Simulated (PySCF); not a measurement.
# Timings for C6H7FN: PBE and ωB97X

C6H7FN (SMILES [NH3+]c1ccc(F)cc1) has 15 atoms, and is taken here with a charge of +1 and with spin multiplicity 1. A run at the ωB97X-D3(BJ)/def2-TZVP level (290 basis functions) took 52 s in PySCF, on 1 thread of an Arm Neoverse N1. Every run below took under five minutes.

Neighbour distances include: C–F 1.31 Å, C–N 1.47 Å, C–C 1.39 Å, N–H 1.03 Å. Single points, run with PySCF 2.14.0 (with in-house routines). Settings: density fitting. Each one ran with 1 thread of an Arm Neoverse N1.

| Method | Basis | Energy (hartree) | HOMO–LUMO gap (eV) | Wall time |
| --- | --- | --- | --- | --- |
| PBE | def2-TZVPP (346 functions) | −386.88308 | 4.59 | 89 s |
| ωB97X-D3(BJ) | def2-TZVP (290 functions) | −387.47157 | 10.84 | 52 s |

No cost ratio is given, since the runs differ in settings.

Times are wall-clock times, each measured once on a shared host, where other jobs can slow it. The results hold for the settings shown, and need not be converged.
